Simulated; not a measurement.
# How long does MP2 take for PrN6H18?

PrN6H18 has 25 atoms, and is taken here with a charge of +3 and with spin multiplicity 3, which need not be its ground state. A run at the MP2/def2-SVP level (252 basis functions) finished in 3.9 min, on 4 threads of an Intel Xeon at 2.5 GHz, building on an earlier run. Every run below took under ten minutes.

Neighbour distances: Pr–N 2.62 to 2.63 Å, N–H 1.04 Å. Single points, computed with an electronic-structure code. Settings: unrestricted; no search from other starts; core potential; started from an earlier run. Each run used 4 threads of an Intel Xeon at 2.5 GHz.
- PBE-D4 (def2-SVP, 252 functions): 67 s; energy −854.85241 hartree
- r²SCAN-D4 (def2-TZVP, 387 functions; also forces): 7.6 min; energy −855.58452 hartree
- PBE0-D4 (def2-SVP, 252 functions): 2.7 min; energy −854.86812 hartree
- MP2 (def2-SVP, 252 functions; 10 frozen orbitals): 3.9 min; energy −853.58348 hartree, correlation energy −1.93593 hartree

No ratio to PBE-D4/def2-SVP is drawn for r²SCAN-D4/def2-TZVP, PBE0-D4/def2-SVP or MP2/def2-SVP, because of different settings or a start from an earlier run.

The MP2/def2-SVP run was launched with `dft run in.yaml --threads 4 --pin off --events-out ev --progress --plain --max-ram 6963MiB`.

Times are wall-clock times, each measured once on a shared host, where other jobs can slow it. The program was a development build of December 2026, and later builds may differ in speed. Results belong to these settings; their convergence is not shown here.
